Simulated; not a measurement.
# The cost of calculations on C4H5BrN2S

C4H5BrN2S (SMILES NCc1cnsc1Br) has 13 atoms, and is taken here as neutral and with spin multiplicity 1. A run at the r²SCAN-D4/def2-SVP level (159 basis functions) needed 2.6 s, on 4 threads of an Arm Neoverse V1. Every run below took under ten seconds.

Neighbour distances include: C–Br 1.88 Å, N–S 1.62 Å, C–S 1.73 Å, C–N 1.31 to 1.45 Å. Single points, run with an electronic-structure code. Hardware for each run: 4 threads of an Arm Neoverse V1.

| Method | Basis | Energy (hartree) | Wall time | Notes |
| --- | --- | --- | --- | --- |
| r²SCAN-D4 | def2-SVP (159 functions) | −3236.44587 | 2.6 s | no search from other starts |
| HF | STO-3G (62 functions) | −3197.82031 | 0.34 s |  |

No ratio is drawn from the two times, since the runs differ in settings.

The r²SCAN-D4/def2-SVP run was launched with `dft run input.yaml --threads 4 --pin off --max-ram 7830MiB --events-out events.jsonl --progress --plain --runs-dir runs`.

Times are wall-clock times, each measured once on a host shared with other jobs, which makes it rough. The times of the program are those of a development build of December 2026. Unless noted, its times include a search for a lower state from other starts. The results hold for the settings shown, and need not be converged.
